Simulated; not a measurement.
# GePNH2O: results and run times by method

GePNH2O (SMILES [OH][Ge]#[N+][PH-]) has 6 atoms, and is taken here as neutral and with spin multiplicity 1. A run at the r²SCAN-D4/def2-SVP level (88 basis functions) took 1.4 s, on 2 threads of an Arm Neoverse V2.

Neighbour distances include: Ge–O 1.77 Å, Ge–N 1.82 Å, P–N 1.54 Å, P–H 1.46 Å. Single points, computed with an electronic-structure code. Each one ran with 2 threads of an Arm Neoverse V2.

| Method | Basis | Energy (hartree) | Wall time | Notes |
| --- | --- | --- | --- | --- |
| r²SCAN-D4 | def2-SVP (88 functions) | −2548.96171 | 1.4 s | no search from other starts |
| HF | STO-3G (39 functions) | −2517.35397 | 0.14 s |  |

No cost ratio is given, since the runs differ in settings.

The r²SCAN-D4/def2-SVP run was launched with `dft run input.yaml --threads 2 --pin off --max-ram 4350MiB --events-out events.jsonl --progress --plain --runs-dir runs`.

Times are wall-clock times, each measured once on a shared host, where other jobs can slow it. The program was a development build of December 2026, and later builds may differ in speed. Unless noted, its times include a search for a lower state from other starts. The results hold for the settings shown, and need not be converged.
